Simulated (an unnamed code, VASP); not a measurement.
# Timings for Sr2NiCu2Se2O2: r²SCAN

The system is a crystal of composition Sr2NiCu2Se2O2. A relaxation of cell and atoms at the r²SCAN level (18 atoms, 6×6×2 k mesh) finished in 3.8 min in the unnamed code, on 8 threads of an Arm Neoverse V1, building on an earlier run.

Starting cell: 18 atoms, space group I4/mmm, edges of 3.915, 3.915 and 19.515 Å, angles of 90°, 16.62 Å³ per atom. Relaxation of cell and atoms, computed with the unnamed code. Further output: populations. Settings: plane waves to 500 eV with PAW; a 6×6×2 k mesh; spin-polarised; started from an earlier run. r²SCAN took 3.8 min on 8 threads of an Arm Neoverse V1. Result: relaxed volume 16.60 Å³/atom, no gap.

Another cell: 18 atoms, space group I4/mmm, edges of 3.941, 3.941 and 19.701 Å, angles of 90°, 17.00 Å³ per atom. Single point with forces, stress, populations and fields on a grid, computed with VASP 6.6.1. Settings: plane waves to 600 eV with PAW (Cu, Ni, O, Se, Sr_sv); a 6×6×1 k mesh; spin-polarised; PBE. Result: no gap, pressure 0.3 GPa, largest force 0.045 eV/Å.

The r²SCAN run was launched with `dft run input.yaml --threads 8 --pin off --max-ram 22528MiB --backend cpu --events-out ev --progress --plain --runs-dir out`.

Each time is the wall time of a single run on a host shared with other jobs, which makes it rough. The times of the unnamed code are those of a development build of December 2026. With spin, its times can include a search for a lower state. The results hold for the settings shown, and need not be converged.
